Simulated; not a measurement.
# What PBEsol and HSE06 cost for Zn15GeSi16P32

The system is a supercell of composition Zn15GeSi16P32. A run at the HSE06 level (64 atoms, 1×1×1 shifted k mesh) needed 17 s, on one NVIDIA GB200 GPU and 8 threads of an Arm Neoverse V2. Every run below took under a minute.

Cell: 64 atoms, edges of 10.705, 10.705 and 10.445 Å, angles of 90°, 18.70 Å³ per atom. Single point with forces, populations and analysis of states, run with an electronic-structure code. Settings: plane waves to 420 eV with PAW; a 1×1×1 shifted k mesh; no spin polarisation; symmetry off. HSE06 took 17 s on one NVIDIA GB200 GPU and 8 threads of an Arm Neoverse V2. Result: gap 1.13 eV, largest force 0.355 eV/Å.

Starting cell: 64 atoms, edges of 10.705, 10.705 and 10.445 Å, angles of 90°, 18.70 Å³ per atom. Its atoms' positions may differ from those above. Relaxation of the atoms, run with an electronic-structure code. Further output: populations. Settings: plane waves to 420 eV with PAW; a 1×1×1 shifted k mesh; no spin polarisation; symmetry off. PBEsol took 4.3 s on one NVIDIA GB200 GPU and 8 threads of an Arm Neoverse V2. Result: gap 0.73 eV.

The HSE06 run was launched with `dft run in.yaml --threads 8 --pin off --max-ram 118750MiB --runs-dir r --events-out ev --progress --plain --backend cuda --devices 0, --max-vram 170GiB`.

Each time is the wall time of a single run on a host shared with other jobs, which makes it rough. Other jobs may have used the GPU too. The times of the program are those of a development build of December 2026. Gaps lie between the cell's highest filled and lowest empty level on the k mesh. Results belong to these settings; their convergence is not shown here.
